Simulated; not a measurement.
# Timings for In13As13H30: PBE and PBE0

In13As13H30 has 56 atoms, and is taken here as neutral and with spin multiplicity 3, which need not be its ground state. A run at the PBE0-D4/def2-SVP level (904 basis functions) needed 82 s, on one NVIDIA H100 GPU and 11 threads of an AMD EPYC 7R13 (Zen 3). Every run below took under five minutes.

Neighbour distances: In–As 2.60 to 2.72 Å, In–H 1.72 to 1.73 Å, As–H 1.51 to 1.52 Å. Single points, run with an electronic-structure code. Settings: def2-SVP (904 functions); unrestricted; no search from other starts; density fitting; core potential. Each one ran with one NVIDIA H100 GPU and 11 threads of an AMD EPYC 7R13 (Zen 3).

| Method | Energy (hartree) | Wall time | Notes |
| --- | --- | --- | --- |
| PBE-D4 | −31548.82502 | 28 s | started from an earlier run |
| PBE0-D4 | −31549.71074 | 82 s |  |

No cost ratio is given, since the runs differ in settings.

The PBE0-D4 run was launched with `dft run in.yaml --threads 11 --pin off --events-out ev --progress --plain --max-ram 174080MiB --backend cuda --devices 0, --max-vram 75GiB`.

Each time is the wall time of a single run on a shared host, where other jobs can slow it. The program was a development build of December 2026, and later builds may differ in speed. The results hold for the settings shown, and need not be converged.
